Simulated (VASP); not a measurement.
# Timings for MgCl4: PBE and r²SCAN

The system is a crystal of composition MgCl4. A run at the r²SCAN level (5 atoms, 8×8×8 k mesh) finished in 53 min in VASP, with 1 MPI rank on an Intel Xeon.

Cell: 5 atoms, space group Immm, edges of 7.534 Å, angles of 152.8°, 111.7° and 75°, 35.86 Å³ per atom. Single points with forces and stress, computed with VASP 6.6.1. Settings: an 8×8×8 k mesh; no spin polarisation. Each run used 1 MPI rank on an Intel Xeon.

| Method | Basis | Gap (eV) | Pressure (GPa) | Largest force (eV/Å) | Wall time | Notes |
| --- | --- | --- | --- | --- | --- | --- |
| PBE | PAW (Cl, Mg), 600 eV | 2.21 | −0.2 | 0.184 | 14 min | also fields on a grid |
| r²SCAN | PAW (Cl, Mg), 660 eV | 2.56 | −0.9 | 0.408 | 53 min |  |

No cost ratio is given, since the runs differ in settings. The time of r²SCAN includes a first step with PBE, which took 14 min.

Each step of the r²SCAN run was launched with `mpirun -np 1 vasp_std > vasp.out`.

Each time is the wall time of a single run on a host shared with other jobs, which makes it rough. Gaps are read on the k mesh, which can miss the band edges. Results belong to these settings; their convergence is not shown here.
